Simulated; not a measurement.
# The cost of calculations on CH8ClNSi2

CH8ClNSi2 (SMILES C[SiH](Cl)N[SiH3]) has 13 atoms, and is taken here as neutral and with spin multiplicity 1. A run at the CCSD(T)/def2-SVP level (122 basis functions) finished in 6.6 s, on 2 threads of an Intel Xeon 6975P-C (Granite Rapids). Every run below took under ten seconds.

Neighbour distances include: Si–Cl 2.09 Å, Si–N 1.73 to 1.75 Å, Si–C 1.86 Å, Si–H 1.49 to 1.50 Å. Single points, run with an electronic-structure code. Hardware for each run: 2 threads of an Intel Xeon 6975P-C (Granite Rapids).
- MP2 (def2-TZVPP, 300 functions; 17 frozen orbitals): 6.3 s; energy −1135.37164 hartree, correlation energy −0.82834 hartree
- CCSD(T) (def2-SVP, 122 functions; 17 frozen orbitals): 6.6 s; energy −1134.79216 hartree, correlation energy −0.73015 hartree

No ratio is drawn from the two times, since the runs differ in settings.

Another geometry was used too. Neighbour distances include: Si–Cl 2.02 Å, Si–N 1.73 to 1.74 Å, Si–C 1.89 Å, Si–H 1.46 to 1.47 Å. Single point, computed with an electronic-structure code. Settings: def2-SVP (122 functions); no search from other starts. r²SCAN-D4 took 1.3 s on 2 threads of an Intel Xeon 6975P-C (Granite Rapids). Result: energy −1136.42366 hartree, HOMO–LUMO gap 6.55 eV.

The CCSD(T)/def2-SVP run was launched with `dft run input.yaml --threads 2 --pin off --max-ram 5220MiB --events-out events.jsonl --progress --plain --runs-dir runs`.

Times are wall-clock times, each measured once on a shared host, where other jobs can slow it. The program was a development build of December 2026, and later builds may differ in speed. Unless noted, its times include a search for a lower state from other starts. Results belong to these settings; their convergence is not shown here.
